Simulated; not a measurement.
# What HF and r²SCAN cost for Si2NH5F

Si2NH5F has 9 atoms, and is taken here with a charge of +1 and with spin multiplicity 1. A run at the r²SCAN-D4/def2-SVP level (89 basis functions) needed 2.1 s, on 1 thread of an Intel Xeon Platinum 8259CL (Cascade Lake).

Neighbour distances: Si–F 1.82 to 1.84 Å, Si–N 1.60 Å, Si–H 1.44 to 1.45 Å, N–H 1.01 Å. Single points, run with an electronic-structure code. Each run used 1 thread of an Intel Xeon Platinum 8259CL (Cascade Lake).
- r²SCAN-D4 (def2-SVP, 89 functions; no search from other starts): 2.1 s; energy −735.86393 hartree, HOMO–LUMO gap 4.87 eV
- HF (STO-3G, 33 functions): 0.28 s; energy −725.66370 hartree

No ratio is drawn from the two times, since the runs differ in settings.

The r²SCAN-D4/def2-SVP run was launched with `dft run input.yaml --threads 1 --pin off --max-ram 2610MiB --events-out events.jsonl --progress --plain --runs-dir runs`.

Times are wall-clock times, each measured once on a shared host, where other jobs can slow it. The times of the program are those of a development build of December 2026. Unless noted, its times include a search for a lower state from other starts. Results belong to these settings; their convergence is not shown here.
